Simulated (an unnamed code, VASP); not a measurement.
# RbCaH3: results and run times by method

The system is a crystal of composition RbCaH3. A relaxation of cell and atoms at the r²SCAN+rVV10 level (10 atoms, 4×4×4 k mesh) finished in 45 s in the unnamed code, on 4 threads of an Arm Neoverse V1.

Starting cell: 10 atoms, space group R-3, edges of 6.946 Å, angles of 53.5°, 20.07 Å³ per atom. Relaxation of cell and atoms, computed with the unnamed code. Settings: plane waves to 500 eV with PAW; a 4×4×4 k mesh; no spin polarisation. r²SCAN+rVV10 took 45 s on 4 threads of an Arm Neoverse V1. Result: relaxed volume 20.44 Å³/atom, gap 3.80 eV.

Starting cell: 10 atoms, space group R-3, edges of 7.066 Å, angles of 53.3°, 21.03 Å³ per atom. Relaxation of cell and atoms, computed with VASP 6.6.1. Settings: plane waves to 500 eV with PAW (Ca_sv, H, Rb_sv); a 6×6×6 k mesh; no spin polarisation; PBE. Result: relaxed volume 21.08 Å³/atom, gap 3.49 eV.

The r²SCAN+rVV10 run was launched with `dft run input.yaml --threads 4 --pin off --max-ram 4608MiB --backend cpu --events-out ev --progress --plain --runs-dir out`.

Each time is the wall time of a single run on a shared host, where other jobs can slow it. The unnamed code was a development build of December 2026, and later builds may differ in speed. Gaps are read on the k mesh, which can miss the band edges. Results belong to these settings; their convergence is not shown here.
